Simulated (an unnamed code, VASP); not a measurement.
# How long does HSE06 take for ZnSe?

The system is a periodic cell of composition ZnSe. A run at the HSE06 level (32 atoms, 1×1×1 shifted k mesh) took 23 min in VASP, with 1 MPI rank on an AMD EPYC (Zen 5).

Cell: 32 atoms, space group F-43m, edges of 9.812 Å, angles of 109.5°, 22.72 Å³ per atom. Single points, computed with VASP 6.6.1. Settings: no spin polarisation.

| Method | Basis | k mesh | Gap (eV) | Pressure (GPa) | Wall time | Hardware | Notes |
| --- | --- | --- | --- | --- | --- | --- | --- |
| PBE | PAW (Se, Zn), 500 eV | 1×1×1 shifted | 3.22 | 2.8 | 3.4 min | 1 MPI rank, Intel Xeon (Emerald Rapids) | symmetry off |
| r²SCAN | PAW (Se, Zn), 550 eV | 1×1×1 shifted | 3.75 | 0.3 | 20 min | 1 MPI rank, AMD EPYC (Zen 5) | symmetry off; also fields on a grid |
| HSE06 | PAW (Se, Zn), 400 eV | 1×1×1 shifted | 4.43 | 1.1 | 23 min | 1 MPI rank, AMD EPYC (Zen 5) | PRECFOCK = Fast; symmetry off |
| PBE0 | PAW (Se, Zn), 400 eV | 1×1×1 shifted | 5.23 | 0.8 | 21 min | 1 MPI rank, Intel Xeon | PRECFOCK = Fast; symmetry off |
| r²SCANh | PAW (Se, Zn), 440 eV | 1×1×1 | 2.56 | 0.1 | 8.4 min | 1 × NVIDIA H100 + 1 MPI rank, AMD EPYC 7R13 (Zen 3) | PRECFOCK = Fast |

No ratio to PBE is drawn for the higher levels, since the runs differ in hardware and settings. The times of r²SCAN, HSE06, PBE0 and r²SCANh include a first step with PBE, which took 5.9 min, 2.8 min, 3.0 min and 79 s. A busy host probably lengthened the run of r²SCANh.

The cell is the same as above. Single points with forces, run with the unnamed code. Settings: no spin polarisation.

| Method | Basis | k mesh | Gap (eV) | Pressure (GPa) | Hardware | Notes |
| --- | --- | --- | --- | --- | --- | --- |
| PBE | PAW (an earlier set), 420 eV | 2×2×2 shifted | 3.14 | – | 8 threads, Arm Neoverse N1 |  |
| r²SCAN | PAW (an earlier set), 500 eV | 1×1×1 shifted | 3.75 | – | 8 threads, Arm Neoverse N1 |  |
| r²SCAN | PAW (an earlier set), 500 eV | 1×1×1 shifted | 3.75 | 0.4 | 1 × NVIDIA H100 + 2 threads, AMD EPYC 7R13 (Zen 3) | also stress |

No ratio to PBE is drawn for r²SCAN (CPU) or r²SCAN (GPU), since the runs differ in hardware or settings.

Each step of the HSE06 run was launched with `mpirun -np 1 vasp_std > vasp.out`.

Times are wall-clock times, each measured once on a host shared with other jobs, which makes it rough. Other jobs may have used the GPU too. The unnamed code was a development build of December 2026. Gaps are read on the k mesh, which can miss the band edges. The 1×1×1 mesh is coarse, and a denser one would cost more. Results belong to these settings; their convergence is not shown here.
